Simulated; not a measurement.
# Mg2ZnTeS2 at 2 levels of theory: results, times and hardware

The system is a crystal of composition Mg2ZnTeS2. A run at the r²SCAN level (12 atoms, 6×6×4 k mesh) finished in 90 s, on 1 thread of an Intel Xeon 6975P-C (Granite Rapids). Every run below took under five minutes.

Cell: 12 atoms, space group Cmc2_1, edges of 7.139, 7.139 and 6.805 Å, angles of 90°, 90° and 60.7°, 25.21 Å³ per atom. Single points, computed with an electronic-structure code. Settings: a 6×6×4 k mesh; no spin polarisation. Each one ran with 1 thread of an Intel Xeon 6975P-C (Granite Rapids).

| Method | Basis | Gap (eV) | Pressure (GPa) | Largest force (eV/Å) | Wall time | Notes |
| --- | --- | --- | --- | --- | --- | --- |
| PBE | PAW, 420 eV | 2.43 | – | – | 69 s | started from an earlier run; also analysis of states |
| r²SCAN | PAW, 500 eV | 3.04 | −1.2 | 0.060 | 90 s | also forces and stress |

No ratio is drawn from the two times, since the runs differ in settings.

The r²SCAN run was launched with `dft run input.yaml --threads 1 --pin off --max-ram 2560MiB --backend cpu --events-out ev --progress --plain --runs-dir out`.

Times are wall-clock times, each measured once on a shared host, where other jobs can slow it. The program was a development build of December 2026, and later builds may differ in speed. Gaps are read on the k mesh, which can miss the band edges. The results hold for the settings shown, and need not be converged.
